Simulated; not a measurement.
# How long does PBE0 take for BSiNH?

BSiNH (SMILES B1=N[SiH]1) has 4 atoms, and is taken here as neutral and with spin multiplicity 2. A geometry optimisation at the PBE0/def2-TZVP level (105 basis functions) needed 22 s, on 1 thread of an Intel Xeon Platinum 8375C (Ice Lake). Every run below took under a minute.

Neighbour distances: Si–N 1.75 Å, B–Si 1.88 Å, B–N 1.36 Å, Si–H 1.46 Å. Single points, run with an electronic-structure code. Settings: unrestricted. Hardware for each run: 1 thread of an Intel Xeon Platinum 8259CL (Cascade Lake).

| Method | Basis | Energy (hartree) | Wall time | Notes |
| --- | --- | --- | --- | --- |
| r²SCAN-D4 | def2-SVP (51 functions) | −369.34496 | 1.8 s | no search from other starts |
| HF | STO-3G (20 functions) | −364.13148 | 0.34 s |  |

No ratio is drawn from the two times, since the runs differ in settings. ⟨S²⟩ of the unrestricted determinant reaches 0.91, against 0.75 for a pure spin state.

Neighbour distances at the start: Si–N 1.75 Å, B–Si 1.88 Å, B–N 1.36 Å, Si–H 1.46 Å. Geometry optimisation, run with an electronic-structure code. Settings: def2-TZVP (105 functions); unrestricted. PBE0 took 22 s on 1 thread of an Intel Xeon Platinum 8375C (Ice Lake). Result: energy −369.39078 hartree, dipole 1.96 D.

The PBE0/def2-TZVP run was launched with `dft run in.yaml --threads 1 --pin off --events-out ev --progress --plain --max-ram 2176MiB`.

Each time is the wall time of a single run on a host shared with other jobs, which makes it rough. The program was a development build of December 2026, and later builds may differ in speed. Unless noted, its times include a search for a lower state from other starts. The results hold for the settings shown, and need not be converged.
